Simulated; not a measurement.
# Si53S: results and run times by method

The system is a supercell of composition Si53S with a charge of +2 per cell. A run at the HSE06 level (54 atoms, 1×1×1 shifted k mesh) finished in 49 s, on one NVIDIA H100 GPU and 4 threads of an AMD EPYC 7R13 (Zen 3), building on an earlier run.

Cell: 54 atoms, edges of 11.603 Å, angles of 60°, 20.46 Å³ per atom. Single points with forces, run with an electronic-structure code. Settings: no spin polarisation. Each one ran with one NVIDIA H100 GPU and 4 threads of an AMD EPYC 7R13 (Zen 3).

| Method | Basis | k mesh | Gap (eV) | Largest force (eV/Å) | Wall time | Notes |
| --- | --- | --- | --- | --- | --- | --- |
| PBE | PAW (an earlier set), 420 eV | 2×2×2 shifted | 0.28 | 0.038 | 24 s | started from an earlier run; also populations and analysis of states |
| r²SCAN | PAW (an earlier set), 500 eV | 2×2×2 shifted | 0.45 | 0.042 | 12 s |  |
| HSE06 | PAW (an earlier set), 420 eV | 1×1×1 shifted | – | 0.186 | 49 s | started from an earlier run; also populations and analysis of states |

No ratio to PBE is drawn for r²SCAN or HSE06, since the runs differ in settings. At one k point in this cell, the results of HSE06 may be off. A busy host probably lengthened the runs of PBE and HSE06.

Times are wall-clock times, each measured once on a shared host, where other jobs can slow it. Other jobs may have used the GPU too. The program was a development build of December 2026, and later builds may differ in speed. Gaps lie between the cell's highest filled and lowest empty level on the k mesh. The results hold for the settings shown, and need not be converged.
